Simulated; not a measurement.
C5H15InS: results and run times by method

C5H15InS has 22 atoms, and is taken here with a charge of −1 and with spin multiplicity 2. A run at the PBE0-D4/def2-SVP level (189 basis functions) needed 15 s, on 4 threads of an Arm Neoverse V2.

Neighbour distances: In–S 2.83 Å, In–C 2.20 to 2.21 Å, C–S 1.82 Å, C–H 1.11 Å. Single points, run with an electronic-structure code. Settings: core potential. Each one ran with 4 threads of an Arm Neoverse V2.

Method   Basis                      Energy (hartree)  Wall time  Notes
PBE-D4   def2-SVP (189 functions)   −787.08027        7.5 s      unrestricted; no search from other starts; started from an earlier run
wPBEh    def2-SVPD (279 functions)  −788.26317        64 s       restricted open-shell; scalar-relativistic; also forces
PBE0-D4  def2-SVP (189 functions)   −787.15190        15 s       unrestricted; no search from other starts

No ratio to PBE-D4/def2-SVP is drawn for PBE0-D4/def2-SVP, since the runs differ in settings. The highest filled level lies above zero in at least one run, where the extra charge is then held only by the finite basis.

The PBE0-D4/def2-SVP run was launched with:
    dft run in.yaml --threads 4 --pin off --events-out ev --progress --plain --max-ram 4787MiB

Each time is the wall time of a single run on a host shared with other jobs, which makes it rough. The program was a development build of December 2026, and later builds may differ in speed. Unless noted, its times include a search for a lower state from other starts. The results hold for the settings shown, and need not be converged.
